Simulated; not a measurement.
# How long does CCSD(T) take for CH7AlSi2?

CH7AlSi2 has 11 atoms, and is taken here as neutral and with spin multiplicity 1. A run at the CCSD(T)/def2-TZVPP level (255 basis functions) took 8.0 min, on 2 threads of an Intel Xeon Platinum 8259CL (Cascade Lake). Every run below took under ten minutes.

Neighbour distances include: Si–Si 2.41 Å, Al–Si 2.40 to 2.75 Å, Si–C 1.87 to 1.90 Å, Si–H 1.48 to 1.50 Å. Single points, run with an electronic-structure code. Each run used 2 threads of an Intel Xeon Platinum 8259CL (Cascade Lake).

| Method | Basis | Energy (hartree) | Correlation energy (hartree) | HOMO–LUMO gap (eV) | Dipole (D) | Wall time | Notes |
| --- | --- | --- | --- | --- | --- | --- | --- |
| LDA | def2-TZVPP (255 functions) | −859.94614 | – | 3.12 | – | 3.5 s |  |
| BLYP-D4 | def2-TZVPP (255 functions) | −863.71065 | – | 3.14 | – | 5.5 s |  |
| B97M-V | def2-TZVPP (255 functions) | −863.53576 | – | 3.45 | – | 21 s |  |
| r²SCAN-D4 | def2-TZVPP (255 functions) | −863.62522 | – | 3.46 | 2.01 | 13 s | also forces |
| HSE06-D4 | def2-TZVPP (255 functions) | −863.30450 | – | 4.00 | – | 11 s |  |
| LC-ωPBE | def2-TZVPP (255 functions) | −863.43004 | – | 8.96 | – | 7.5 s |  |
| PBE0-D4 | def2-TZVPP (255 functions) | −863.32723 | – | 4.75 | – | 9.0 s |  |
| PBE-QIDH | def2-TZVPP (255 functions) | −863.04851 | – | – | – | 17 s | 16 frozen orbitals |
| MP2 | def2-QZVPP (477 functions) | −862.27797 | −0.54347 | – | – | 61 s | 16 frozen orbitals |
| RPA@PBE | def2-TZVPP (255 functions) | −862.60561 | −0.95387 | – | – | 13 s | 16 frozen orbitals |
| CCSD(T) | def2-TZVPP (255 functions) | −862.30044 | −0.59214 | – | – | 8.0 min | 16 frozen orbitals |

On like hardware and at like settings, PBE-QIDH/def2-TZVPP took about 4.9 times as long as LDA/def2-TZVPP, RPA@PBE/def2-TZVPP about 3.6 times and CCSD(T)/def2-TZVPP about 140 times. No ratio to LDA/def2-TZVPP is drawn for r²SCAN-D4/def2-TZVPP or MP2/def2-QZVPP, since the runs differ in settings.

The CCSD(T)/def2-TZVPP run was launched with `dft run in.yaml --threads 2 --pin off --events-out ev --progress --plain --max-ram 4352MiB`.

Times are wall-clock times, each measured once on a host shared with other jobs, which makes it rough. The times of the program are those of a development build of December 2026. Unless noted, its times include a search for a lower state from other starts. The results hold for the settings shown, and need not be converged.
